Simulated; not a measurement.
# The cost of calculations on C3H8OSSi

C3H8OSSi (SMILES O=CC[SiH2]CS) has 14 atoms, and is taken here as neutral and with spin multiplicity 1. A run at the r²SCAN-D4/def2-SVP level (132 basis functions) finished in 1.6 s, on 2 threads of an Intel Xeon 6975P-C (Granite Rapids).

Neighbour distances include: C–S 1.84 Å, Si–C 1.90 to 1.93 Å, C–O 1.21 Å, C–C 1.47 Å. Single points, computed with an electronic-structure code. Each run used 2 threads of an Intel Xeon 6975P-C (Granite Rapids).
- r²SCAN-D4 (def2-SVP, 132 functions; no search from other starts): 1.6 s; energy −881.51350 hartree, HOMO–LUMO gap 3.62 eV
- HF (STO-3G, 46 functions): 0.18 s; energy −869.48117 hartree

No ratio is drawn from the two times, since the runs differ in settings.

The r²SCAN-D4/def2-SVP run was launched with `dft run input.yaml --threads 2 --pin off --max-ram 5220MiB --events-out events.jsonl --progress --plain --runs-dir runs`.

Each time is the wall time of a single run on a shared host, where other jobs can slow it. The program was a development build of December 2026, and later builds may differ in speed. Unless noted, its times include a search for a lower state from other starts. Results belong to these settings; their convergence is not shown here.
